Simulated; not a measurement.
# C2Ge3 at 6 levels of theory: results, times and hardware

C2Ge3 has 5 atoms, and is taken here as neutral and with spin multiplicity 1. A run at the CCSD(T)/def2-TZVPP level (206 basis functions) finished in 2.5 min, on 4 threads of an Intel Xeon at 2.7 GHz, building on an earlier run.

Neighbour distances: Ge–Ge 2.49 to 2.55 Å, Ge–C 1.94 to 2.33 Å, C–C 1.32 Å. Single points, run with an electronic-structure code. Settings: no search from other starts; started from an earlier run. Hardware for each run: 4 threads of an Intel Xeon at 2.7 GHz.

| Method | Basis | Energy (hartree) | Correlation energy (hartree) | HOMO–LUMO gap (eV) | Dipole (D) | Wall time | Notes |
| --- | --- | --- | --- | --- | --- | --- | --- |
| PBE-D4 | def2-TZVP (206 functions) | −6306.15242 | – | 1.66 | 2.27 | 4.0 s | also forces |
| B97M-V | def2-TZVP (206 functions) | −6305.98910 | – | 1.88 | – | 9.5 s |  |
| r²SCAN-D4 | def2-TZVP (206 functions) | −6307.09195 | – | 1.87 | – | 6.0 s |  |
| PBE0-D4 | def2-TZVP (206 functions) | −6306.28954 | – | 3.08 | – | 7.5 s |  |
| r²SCANh-D4 | def2-TZVP (206 functions) | −6307.05918 | – | 2.41 | – | 8.5 s |  |
| CCSD(T) | def2-TZVPP (206 functions) | −6302.79026 | −1.04731 | – | – | 2.5 min | 29 frozen orbitals |

No ratio to PBE-D4/def2-TZVP is drawn for the higher levels, since the runs differ in settings.

The CCSD(T)/def2-TZVPP run was launched with `dft run in.yaml --threads 4 --pin off --events-out ev --progress --plain --max-ram 8704MiB`.

Each time is the wall time of a single run on a host shared with other jobs, which makes it rough. The program was a development build of December 2026, and later builds may differ in speed. Results belong to these settings; their convergence is not shown here.
